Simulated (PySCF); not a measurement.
# C4H13FO2SSi2: results and run times by method

C4H13FO2SSi2 (SMILES CO[SiH](F)S[Si](C)(C)OC) has 23 atoms, and is taken here as neutral and with spin multiplicity 1. An NMR calculation at the PBE0/6-31G* level (178 basis functions) took 47 s in PySCF, on 1 thread of an Arm Neoverse V2.

Neighbour distances include: Si–S 2.13 to 2.16 Å, Si–F 1.60 Å, Si–O 1.61 to 1.63 Å, Si–C 1.90 Å. NMR calculations, computed with PySCF 2.14.0 (with in-house routines). Settings: 6-31G* (178 functions); density fitting. Each one ran with 1 thread of an Arm Neoverse V2.
- OLYP: 49 s; mean C shielding 165.0 ppm, mean H shielding 30.15 ppm, HOMO–LUMO gap 5.84 eV
- PBE0 (also field gradients and fields on a grid): 47 s; mean C shielding 169.7 ppm, mean H shielding 30.09 ppm, HOMO–LUMO gap 7.81 eV

No cost ratio is given, since the runs differ in settings.

Each time is the wall time of a single run on a host shared with other jobs, which makes it rough. The results hold for the settings shown, and need not be converged.
